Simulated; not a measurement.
# What HF and r²SCAN cost for C4H5BN2O

C4H5BN2O (SMILES Bc1nc(C=O)c[nH]1) has 13 atoms, and is taken here as neutral and with spin multiplicity 1. A run at the r²SCAN-D4/def2-SVP level (137 basis functions) finished in 1.4 s, on 2 threads of an Intel Xeon 6975P-C (Granite Rapids).

Neighbour distances include: C–O 1.21 Å, C–N 1.32 to 1.39 Å, C–C 1.39 to 1.45 Å, B–C 1.53 Å. Single points, run with an electronic-structure code. Each run used 2 threads of an Intel Xeon 6975P-C (Granite Rapids).
- r²SCAN-D4 (def2-SVP, 137 functions; no search from other starts): 1.4 s; energy −364.51648 hartree, HOMO–LUMO gap 3.11 eV
- HF (STO-3G, 45 functions): 0.20 s; energy −358.17435 hartree

No ratio is drawn from the two times, since the runs differ in settings.

The r²SCAN-D4/def2-SVP run was launched with `dft run input.yaml --threads 2 --pin off --max-ram 5220MiB --events-out events.jsonl --progress --plain --runs-dir runs`.

Times are wall-clock times, each measured once on a shared host, where other jobs can slow it. The times of the program are those of a development build of December 2026. Unless noted, its times include a search for a lower state from other starts. Results belong to these settings; their convergence is not shown here.
